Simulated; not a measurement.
# C2H5BSi at 2 levels of theory: results, times and hardware

C2H5BSi (SMILES BC1=[SiH]C1) has 9 atoms, and is taken here as neutral and with spin multiplicity 1. A geometry optimisation at the PBE0-D4/def2-TZVP level (160 basis functions) needed 2.3 min, on 2 threads of an Arm Neoverse V2. Every run below took under five minutes.

Neighbour distances at the start include: Si–C 1.78 to 1.88 Å, C–C 1.58 Å, B–C 1.48 Å, Si–H 1.45 Å. Geometry optimisation, computed with an electronic-structure code. Settings: def2-TZVP (160 functions). PBE0-D4 took 2.3 min on 2 threads of an Arm Neoverse V2. Result: energy −393.25165 hartree, dipole 1.97 D.

Neighbour distances at the start include: Si–C 1.82 to 2.27 Å, C–C 1.56 Å, B–C 1.34 Å, Si–H 1.65 Å. Geometry optimisation, computed with an electronic-structure code. Settings: def2-SVP (85 functions). PBE-D4 took 27 s on 2 threads of an Arm Neoverse V2. Result: energy −393.04425 hartree, dipole 0.66 D.

The PBE0-D4/def2-TZVP run was launched with `dft run in.yaml --threads 2 --pin off --events-out ev --progress --plain --max-ram 4352MiB`.

Times are wall-clock times, each measured once on a shared host, where other jobs can slow it. The program was a development build of December 2026, and later builds may differ in speed. Unless noted, its times include a search for a lower state from other starts. Results belong to these settings; their convergence is not shown here.
